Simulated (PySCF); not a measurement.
# Timings for C3H11AsSi2: BLYP, PBE0 and more

C3H11AsSi2 (SMILES C=CC[SiH2][AsH][SiH3]) has 17 atoms, and is taken here as neutral and with spin multiplicity 1. An NMR calculation at the PBE0/pcSseg-1 level (195 basis functions) needed 42 s in PySCF, on 1 thread of an Arm Neoverse V2. Every run below took under five minutes.

Neighbour distances include: Si–As 2.32 Å, Si–C 1.92 Å, C–C 1.32 to 1.48 Å, As–H 1.50 Å. NMR calculations, run with PySCF 2.14.0 (with in-house routines). Settings: density fitting. Hardware for each run: 1 thread of an Arm Neoverse V2.
- BLYP (pcSseg-0, 100 functions): 14 s; mean C shielding 92.0 ppm, mean H shielding 29.64 ppm, HOMO–LUMO gap 5.26 eV
- PBE0 (pcSseg-1, 195 functions; also field gradients and fields on a grid): 42 s; mean C shielding 91.9 ppm, mean H shielding 27.77 ppm, HOMO–LUMO gap 7.03 eV
- ωB97X-D (ANO-RCC-VDZP, 160 functions): 68 s; mean C shielding 99.4 ppm, mean H shielding 27.94 ppm, HOMO–LUMO gap 10.32 eV

No ratio to BLYP/pcSseg-0 is drawn for PBE0/pcSseg-1 or ωB97X-D/ANO-RCC-VDZP, since the runs differ in settings.

Each time is the wall time of a single run on a shared host, where other jobs can slow it. The results hold for the settings shown, and need not be converged.
